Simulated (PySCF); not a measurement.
# What r²SCAN and B3LYP cost for C7H11GeNO

C7H11GeNO (SMILES CC(=O)c1cn(C)c[c]1[GeH3]) has 21 atoms, and is taken here as neutral and with spin multiplicity 1. A run at the B3LYP/6-31G* level (180 basis functions) took 19 s in PySCF, on 1 thread of an Arm Neoverse V1.

Neighbour distances include: Ge–C 1.93 Å, C–O 1.22 Å, C–N 1.35 to 1.44 Å, C–C 1.37 to 1.51 Å. Single point, computed with PySCF 2.14.0 (with in-house routines). Settings: 6-31G* (180 functions); density fitting. B3LYP took 19 s on 1 thread of an Arm Neoverse V1. Result: energy −2480.07789 hartree, HOMO–LUMO gap 5.35 eV, dipole 6.08 D.

Another geometry was used too. Neighbour distances include: Ge–C 1.93 Å, C–O 1.22 Å, C–N 1.35 to 1.45 Å, C–C 1.38 to 1.51 Å. Single point, run with PySCF 2.14.0 (with in-house routines). Settings: 6-31G* (180 functions); density fitting. r²SCAN took 49 s on 1 thread of an Arm Neoverse V1. Result: energy −2479.79025 hartree, HOMO–LUMO gap 4.08 eV, dipole 6.14 D.

Times are wall-clock times, each measured once on a host shared with other jobs, which makes it rough. Results belong to these settings; their convergence is not shown here.
